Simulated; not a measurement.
# C4H9ClSi2: results and run times by method

C4H9ClSi2 (SMILES C=C[SiH2]C=C[SiH2]Cl) has 16 atoms, and is taken here as neutral and with spin multiplicity 1. A run at the CCSD(T)/def2-SVP level (155 basis functions) finished in 37 s, on 4 threads of an Arm Neoverse V1. Every run below took under a minute.

Neighbour distances include: Si–Cl 2.08 Å, Si–C 1.86 to 1.88 Å, C–C 1.34 to 1.35 Å, Si–H 1.49 to 1.50 Å. Single points, run with an electronic-structure code. Hardware for each run: 4 threads of an Arm Neoverse V1.

| Method | Basis | Energy (hartree) | Correlation energy (hartree) | Wall time | Notes |
| --- | --- | --- | --- | --- | --- |
| MP2 | def2-TZVPP (376 functions) | −1195.26360 | −1.07311 | 17 s | 19 frozen orbitals |
| CCSD(T) | def2-SVP (155 functions) | −1194.62279 | −0.97065 | 37 s | 19 frozen orbitals |

No cost ratio is given, since the runs differ in settings.

Another geometry was used too. Neighbour distances include: Si–Cl 2.03 Å, Si–C 1.88 to 1.89 Å, C–C 1.32 to 1.33 Å, Si–H 1.46 to 1.47 Å. Single point, run with an electronic-structure code. Settings: def2-SVP (155 functions); no search from other starts. r²SCAN-D4 took 2.9 s on 4 threads of an Arm Neoverse V1. Result: energy −1196.40346 hartree.

The CCSD(T)/def2-SVP run was launched with `dft run input.yaml --threads 4 --pin off --max-ram 7830MiB --events-out events.jsonl --progress --plain --runs-dir runs`.

Each time is the wall time of a single run on a host shared with other jobs, which makes it rough. The times of the program are those of a development build of December 2026. Unless noted, its times include a search for a lower state from other starts. The results hold for the settings shown, and need not be converged.
